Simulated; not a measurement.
FeCO3: results and run times by method

The system is a periodic cell of composition FeCO3. A run at the r²SCAN level (10 atoms, 6×6×6 k mesh) finished in 2.3 min, on 4 threads of an Intel Xeon 6975P-C (Granite Rapids). Every run below took under five minutes.

Cell: 10 atoms, edges of 5.795 Å, angles of 47.7°, 9.76 Å³ per atom. Single points with forces, stress and field gradients, computed with an electronic-structure code. Settings: a 6×6×6 k mesh; spin-polarised. Each one ran with 4 threads of an Intel Xeon 6975P-C (Granite Rapids).

Method  Basis                            Gap (eV)  Pressure (GPa)  Largest force (eV/Å)  Net moment (μB)  Wall time  Notes
LDA+U   PAW (an earlier set), 420 eV     2.79      −6.3            0.426                 8.00             72 s       U = 4 eV on Fe; also populations
PBEsol  PAW with unfrozen cores, 840 eV  none      −2.6            0.323                 8.00             4.6 min
r²SCAN  PAW (an earlier set), 500 eV     0.83      −1.9            –                     8.00             2.3 min    also populations

No ratio to LDA+U is drawn for r²SCAN, since the runs differ in settings.

The r²SCAN run was launched with:
    dft run input.yaml --threads 4 --pin off --max-ram 10240MiB --backend cpu --events-out ev --progress --plain --runs-dir out

Each time is the wall time of a single run on a shared host, where other jobs can slow it. The program was a development build of December 2026, and later builds may differ in speed. With spin, its times can include a search for a lower state. Gaps are read on the k mesh, which can miss the band edges. Some runs may not have reached the lowest state. The results hold for the settings shown, and need not be converged.
